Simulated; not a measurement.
How long does CCSD(T) take for CH3BOSi?

CH3BOSi has 7 atoms, and is taken here as neutral and with spin multiplicity 1. A run at the CCSD(T)/def2-TZVPP level (177 basis functions) needed 34 s, on 2 threads of an Arm Neoverse V1. Every run below took under a minute.

Neighbour distances include: Si–C 2.06 Å, B–Si 1.87 Å, B–C 1.35 Å, O–H 0.96 to 0.97 Å. No bond of normal length joins CHBSi and H2O, which come within 2.26 Å. Single points, run with an electronic-structure code. Settings: def2-TZVPP (177 functions). Hardware for each run: 2 threads of an Arm Neoverse V1.

Method     Energy (hartree)  Correlation energy (hartree)  HOMO–LUMO gap (eV)  Wall time  Notes
PBE-D4     −429.09789        –                             –                   1.9 s
r²SCAN-D4  −429.30078        –                             –                   3.6 s
B3LYP-D4   −429.44191        –                             –                   2.5 s
PBE0-D4    −429.12346        –                             4.24                2.3 s
ωB97M-V    −429.34122        –                             –                   8.5 s
CCSD(T)    −428.68028        −0.67325                      –                   34 s       8 frozen orbitals

At the same numerical settings on the same kind of machine, r²SCAN-D4 took about 1.9 times as long as PBE-D4, ωB97M-V about 4.5 times and CCSD(T) about 18 times.

The CCSD(T) run was launched with:
    dft run in.yaml --threads 2 --pin off --events-out ev --progress --plain --max-ram 4352MiB

Times are wall-clock times, each measured once on a host shared with other jobs, which makes it rough. The times of the program are those of a development build of December 2026. Unless noted, its times include a search for a lower state from other starts. Results belong to these settings; their convergence is not shown here.
